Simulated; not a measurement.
# What PBE and B3LYP cost for SnSiH6O2Cl2

SnSiH6O2Cl2 has 12 atoms, and is taken here as neutral and with spin multiplicity 1. A geometry optimisation at the B3LYP/def2-SVP level (138 basis functions) took 67 s, on 4 threads of an Arm Neoverse V2.

Neighbour distances at the start include: Sn–Cl 2.34 to 2.35 Å, Sn–O 1.98 Å, Si–O 1.68 Å, Sn–H 1.73 Å. No bond of normal length joins SnH2OCl2 and SiH4O, which come within 1.87 Å. Geometry optimisation, computed with an electronic-structure code. Settings: def2-SVP (138 functions); core potential. B3LYP took 67 s on 4 threads of an Arm Neoverse V2. Result: energy −1577.99139 hartree, dipole 2.06 D.

Neighbour distances at the start include: Sn–Cl 2.35 to 2.36 Å, Sn–O 1.98 Å, Si–O 1.69 Å, Sn–H 1.73 Å. No bond of normal length joins SnH2OCl2 and SiH4O, which come within 2.20 Å. Geometry optimisation, run with an electronic-structure code. Settings: def2-SVP (138 functions); core potential. PBE-D4 took 25 s on 4 threads of an Arm Neoverse V2. Result: energy −1577.18007 hartree, dipole 2.55 D.

The B3LYP run was launched with `dft run input.yaml --threads 4 --pin off --max-ram 5120MiB --backend cpu --events-out ev --progress --plain --runs-dir out`.

Each time is the wall time of a single run on a shared host, where other jobs can slow it. The times of the program are those of a development build of December 2026. Unless noted, its times include a search for a lower state from other starts. Results belong to these settings; their convergence is not shown here.
